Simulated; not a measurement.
# The cost of calculations on CH2F2Sn

CH2F2Sn (SMILES F[CH]=[SnH][F]) has 6 atoms, and is taken here as neutral and with spin multiplicity 1. A run at the r²SCAN-D4/def2-SVP level (78 basis functions) took 3.6 s, on 1 thread of an Intel Xeon at 2.5 GHz (Skylake/Cascade Lake). Every run below took under ten seconds.

Neighbour distances include: Sn–F 2.03 Å, Sn–C 2.31 Å, C–F 1.33 Å, Sn–H 2.02 Å. Single points, computed with an electronic-structure code. Hardware for each run: 1 thread of an Intel Xeon at 2.5 GHz (Skylake/Cascade Lake).
- r²SCAN-D4 (def2-SVP, 78 functions; no search from other starts; core potential): 3.6 s; energy −452.95060 hartree
- HF (STO-3G, 44 functions): 2.3 s; energy −6197.71647 hartree

No ratio is drawn from the two times, since the runs differ in settings.

The r²SCAN-D4/def2-SVP run was launched with `dft run input.yaml --threads 1 --pin off --max-ram 2610MiB --events-out events.jsonl --progress --plain --runs-dir runs`.

Times are wall-clock times, each measured once on a shared host, where other jobs can slow it. The times of the program are those of a development build of December 2026. Unless noted, its times include a search for a lower state from other starts. Results belong to these settings; their convergence is not shown here.
